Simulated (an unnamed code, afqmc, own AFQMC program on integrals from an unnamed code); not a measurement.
GaPHF: results and run times by method

GaPHF has 4 atoms, and is taken here as neutral and with spin multiplicity 1. A run at the CCSD(T)/def2-QZVPP level (246 basis functions) needed 7.6 min in the unnamed code, on 1 thread of an Arm Neoverse V1.

Neighbour distances: Ga–P 2.13 Å, Ga–F 1.73 Å, P–H 1.43 Å. Single points, computed with the unnamed code.

Method    Basis                       Energy (hartree)  Correlation energy (hartree)  HOMO–LUMO gap (eV)  Dipole (D)  Wall time  Hardware                   Notes
PBE       cc-pVDZ (64 functions)      −2366.09715       –                             2.42                –           1.1 s      1 thread, Arm Neoverse V2
r²SCAN    cc-pVDZ (64 functions)      −2366.55899       –                             –                   –           2.8 s      1 thread, Arm Neoverse V2
HF        def2-mTZVP (80 functions)   −2364.05948       –                             9.26                1.16        2.8 s      1 thread, Arm Neoverse V2  also forces
B3LYP     cc-pVDZ (64 functions)      −2366.70476       –                             –                   –           1.8 s      1 thread, Arm Neoverse V2
PBE0      cc-pVDZ (64 functions)      −2366.16128       –                             4.23                –           1.8 s      1 thread, Arm Neoverse V2
ωB97M-V   cc-pVDZ (64 functions)      −2366.48900       –                             8.13                –           8.5 s      1 thread, Arm Neoverse V2
PBE-QIDH  cc-pVDZ (64 functions)      −2365.62975       –                             –                   –           2.6 s      1 thread, Arm Neoverse V2  20 frozen orbitals
MP2       def2-SVP (69 functions)     −2364.08777       −0.50825                      –                   –           1.0 s      1 thread, Arm Neoverse V2  15 frozen orbitals; density fitting; also forces
RPA@PBE   cc-pVDZ (64 functions)      −2364.52678       −0.58088                      –                   –           2.2 s      1 thread, Arm Neoverse V2  20 frozen orbitals
CCSD(T)   cc-pVDZ (64 functions)      −2364.38670       −0.39586                      –                   –           1.3 s      1 thread, Arm Neoverse V2  20 frozen orbitals
CCSD(T)   def2-QZVPP (246 functions)  −2364.67840       −0.54633                      –                   –           7.6 min    1 thread, Arm Neoverse V1  20 frozen orbitals
BCCD(T)   cc-pVDZ (64 functions)      −2364.38691       −0.39607                      –                   –           1.5 s      1 thread, Arm Neoverse V2  20 frozen orbitals
CCSDT(Q)  cc-pVDZ (64 functions)      −2364.38910       −0.39825                      –                   –           21 s       1 thread, Arm Neoverse V2  20 frozen orbitals

On like hardware and at like settings, RPA@PBE/cc-pVDZ took about 2.0 times as long as PBE/cc-pVDZ, CCSD(T)/cc-pVDZ about 1.2 times and CCSDT(Q)/cc-pVDZ about 19 times. No ratio to PBE/cc-pVDZ is drawn for MP2/def2-SVP or CCSD(T)/def2-QZVPP, since the runs differ in hardware or settings. CCSDT(Q)/cc-pVDZ lies 2.40 millihartree below CCSD(T)/cc-pVDZ.

The geometry is the same as above. Single point, run with afqmc (an in-house AFQMC program). Settings: cc-pVDZ (64 functions); 16 correlated electrons; integrals made beforehand. AFQMC/HF (phaseless, with the HF trial state; statistical error 3.35 millihartree) result: energy −2364.39944 hartree.

The CCSD(T)/def2-QZVPP run was launched with:
    dft run in.yaml --threads 1 --pin off --events-out ev --progress --plain --max-ram 1843MiB

Times are wall-clock times, each measured once on a shared host, where other jobs can slow it. The times of the unnamed code are those of a development build of December 2026. Unless noted, its times include a search for a lower state from other starts. The results hold for the settings shown, and need not be converged.
